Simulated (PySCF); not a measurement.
# Timings for C8H17NSi: ωB97X-D and PBE0

C8H17NSi (SMILES [SiH3]NC12CCCC1CCC2) has 27 atoms, and is taken here as neutral and with spin multiplicity 1. An NMR calculation at the PBE0/pcSseg-1 level (262 basis functions) finished in 2.9 min in PySCF, on 1 thread of an AMD EPYC. Every run below took under five minutes.

Neighbour distances include: Si–N 1.73 Å, C–N 1.45 Å, C–C 1.52 to 1.58 Å, Si–H 1.49 to 1.50 Å. NMR calculations, computed with PySCF 2.14.0 (with in-house routines). Settings: pcSseg-1 (262 functions); density fitting. Hardware for each run: 1 thread of an AMD EPYC.
- PBE0 (also field gradients): 2.9 min; mean C shielding 141.5 ppm, mean H shielding 29.28 ppm, HOMO–LUMO gap 7.30 eV
- ωB97X-D: 3.5 min; mean C shielding 141.9 ppm, mean H shielding 29.44 ppm, HOMO–LUMO gap 10.96 eV

No ratio is drawn from the two times, since the runs differ in settings.

Times are wall-clock times, each measured once on a shared host, where other jobs can slow it. The results hold for the settings shown, and need not be converged.
